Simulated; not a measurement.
# How long does HSE06 take for Sn23O48?

The system is a supercell of composition Sn23O48 with a charge of +1 per cell. A run at the HSE06 level (71 atoms, 1×1×1 shifted k mesh) needed 67 s, on one NVIDIA GB200 GPU and 8 threads of an Arm Neoverse V2. Every run below took under five minutes.

Cell: 71 atoms, edges of 9.538, 9.538 and 9.636 Å, angles of 90°, 12.35 Å³ per atom. Single point with forces, populations and analysis of states, run with an electronic-structure code. Settings: plane waves to 420 eV with PAW; a 1×1×1 shifted k mesh; spin-polarised; symmetry off; total moment held. HSE06 took 67 s on one NVIDIA GB200 GPU and 8 threads of an Arm Neoverse V2. Result: gap 0.52 eV, largest force 2.140 eV/Å, net moment 1.00 μB.

The forces show that the atoms are well away from equilibrium.

Starting cell: 71 atoms, edges of 9.538, 9.538 and 9.636 Å, angles of 90°, 12.35 Å³ per atom. Its atoms' positions may differ from those above. Relaxation of the atoms, run with an electronic-structure code. Further output: populations. Settings: plane waves to 420 eV with PAW; a 1×1×1 shifted k mesh; spin-polarised; symmetry off. PBEsol took 12 s on one NVIDIA GB200 GPU and 8 threads of an Arm Neoverse V2. Result: gap 0.13 eV, net moment 5.00 μB.

The HSE06 run was launched with `dft run in.yaml --threads 8 --pin off --max-ram 118750MiB --runs-dir r --events-out ev --progress --plain --backend cuda --devices 0, --max-vram 170GiB`.

Each time is the wall time of a single run on a shared host, where other jobs can slow it. Other jobs may have used the GPU too. The program was a development build of December 2026, and later builds may differ in speed. With spin, its times can include a search for a lower state. Gaps lie between the cell's highest filled and lowest empty level on the k mesh. Some runs may not have reached the lowest state. Results belong to these settings; their convergence is not shown here.
